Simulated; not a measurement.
WH2S2O2 at 3 levels of theory: results, times and hardware

WH2S2O2 has 7 atoms, and is taken here with a charge of +1 and with spin multiplicity 2. A run at the PBE0-D4/def2-TZVP level (188 basis functions) finished in 7.0 s, on 4 threads of an Arm Neoverse V2, building on an earlier run. Every run below took under a minute.

Neighbour distances: W–S 2.14 Å, W–O 1.88 Å, O–H 0.97 Å. Single points, run with an electronic-structure code. Settings: def2-TZVP (188 functions); unrestricted; no search from other starts; core potential; started from an earlier run. Hardware for each run: 4 threads of an Arm Neoverse V2.

Method     Energy (hartree)  Wall time
PBE-D4     −1014.67239       4.5 s
r²SCAN-D4  −1015.02204       11 s
PBE0-D4    −1014.64860       7.0 s

No ratio to PBE-D4 is drawn for r²SCAN-D4 or PBE0-D4, because of a start from an earlier run.

The PBE0-D4 run was launched with:
    dft run in.yaml --threads 4 --pin off --events-out ev --progress --plain --max-ram 3916MiB

Each time is the wall time of a single run on a shared host, where other jobs can slow it. The times of the program are those of a development build of December 2026. Results belong to these settings; their convergence is not shown here.
